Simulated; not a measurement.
Nb2SiO3 at 2 levels of theory: results, times and hardware

The system is a crystal of composition Nb2SiO3. A run at the r²SCAN level (6 atoms, 10×6×6 k mesh) took 19 s, on 1 thread of an AMD EPYC 9R45 (Zen 5). Every run below took under five minutes.

Cell: 6 atoms, space group Amm2, edges of 3.000, 5.377 and 5.377 Å, angles of 78.3°, 90° and 90°, 14.15 Å³ per atom. Single points with forces and stress, computed with an electronic-structure code. Settings: a 10×6×6 k mesh; no spin polarisation. Each one ran with 1 thread of an AMD EPYC 9R45 (Zen 5).

Method  Basis        Gap (eV)  Pressure (GPa)  Largest force (eV/Å)  Wall time  Notes
PBE     PAW, 420 eV  none      0.0             0.003                 74 s       also bands on a path, DOS, Bader charges and populations
r²SCAN  PAW, 500 eV  none      −2.7            0.263                 19 s

No cost ratio is given, since the runs differ in settings.

The r²SCAN run was launched with:
    dft run input.yaml --threads 1 --pin off --max-ram 2560MiB --backend cpu --events-out ev --progress --plain --runs-dir out

Times are wall-clock times, each measured once on a shared host, where other jobs can slow it. The times of the program are those of a development build of December 2026. Results belong to these settings; their convergence is not shown here.
